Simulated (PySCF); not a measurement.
# How long does CCSD(T) take for GaI2?

GaI2 has 3 atoms, and is taken here as neutral and with spin multiplicity 2. A run at the CCSD(T)/def2-SVP level (84 basis functions) needed 1.7 min in PySCF, on 4 threads of an Arm Neoverse V1.

Neighbour distances: Ga–I 2.53 Å. Single points, run with PySCF 2.14.0. Settings: def2-TZVPP (148 functions); unrestricted; density fitting; core potential. Hardware for each run: 1 thread of an Intel Xeon at 2.5 GHz (Skylake/Cascade Lake).

| Method | Energy (hartree) | Dipole (D) | Wall time | Notes |
| --- | --- | --- | --- | --- |
| PBE-D4 | −2520.04952 | 1.00 | 58 s |  |
| SVWN5 | −2516.53436 | 0.98 | 42 s |  |
| r²SCAN-D4 | −2520.58250 | 1.09 | 80 s |  |
| B3LYP-D4 | −2520.60548 | 1.18 | 39 s |  |
| M06-2X | −2520.20434 | 1.33 | 62 s |  |
| ωB97M-V | −2520.21837 | 1.29 | 3.3 min |  |
| PBE-QIDH | −2519.32004 | – | 4.6 min | 22 frozen orbitals |

With matching settings and hardware, r²SCAN-D4 took about 1.4 times as long as PBE-D4, ωB97M-V about 3.4 times and PBE-QIDH about 4.8 times.

Neighbour distances: Ga–I 2.53 Å. Single points, run with PySCF 2.14.0. Settings: unrestricted; density fitting; core potential. Hardware for each run: 4 threads of an Arm Neoverse V1.

| Method | Basis | Energy (hartree) | Correlation energy (hartree) | Wall time | Notes |
| --- | --- | --- | --- | --- | --- |
| MP2 | def2-TZVPP (148 functions) | −2517.85567 | −1.18095 | 39 s | 17 frozen orbitals |
| CCSD(T) | def2-SVP (84 functions) | −2516.84625 | −0.43962 | 1.7 min | 17 frozen orbitals |

No cost ratio is given, since the runs differ in settings.

The CCSD(T)/def2-SVP run was launched with `python input.py`.

Times are wall-clock times, each measured once on a host shared with other jobs, which makes it rough. Results belong to these settings; their convergence is not shown here.
